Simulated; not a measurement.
# How long does PBE0 take for Cs6?

Cs6 has 6 atoms, and is taken here with a charge of −1 and with spin multiplicity 2. A run at the PBE0/def2-TZVPD level (192 basis functions) finished in 38 s, on 4 threads of an Arm Neoverse V2, building on an earlier run. Every run below took under a minute.

Neighbour distances: Cs–Cs 5.16 to 5.48 Å. Single points, computed with an electronic-structure code. Settings: unrestricted; no search from other starts; core potential. Each run used 4 threads of an Arm Neoverse V2.
- PBE (def2-TZVPD, 192 functions; started from an earlier run): 31 s; energy −120.99569 hartree
- HSE06 (def2-SVPD, 162 functions; also forces): 58 s; energy −120.93593 hartree
- PBE0 (def2-TZVPD, 192 functions; started from an earlier run): 38 s; energy −120.94255 hartree

No ratio to PBE/def2-TZVPD is drawn for HSE06/def2-SVPD or PBE0/def2-TZVPD, because of different settings or a start from an earlier run. The highest filled level lies above zero in at least one run, where the extra charge is then held only by the finite basis.

The PBE0/def2-TZVPD run was launched with `dft run in.yaml --threads 4 --pin off --events-out ev --progress --plain --max-ram 3916MiB`.

Each time is the wall time of a single run on a host shared with other jobs, which makes it rough. The program was a development build of December 2026, and later builds may differ in speed. Results belong to these settings; their convergence is not shown here.
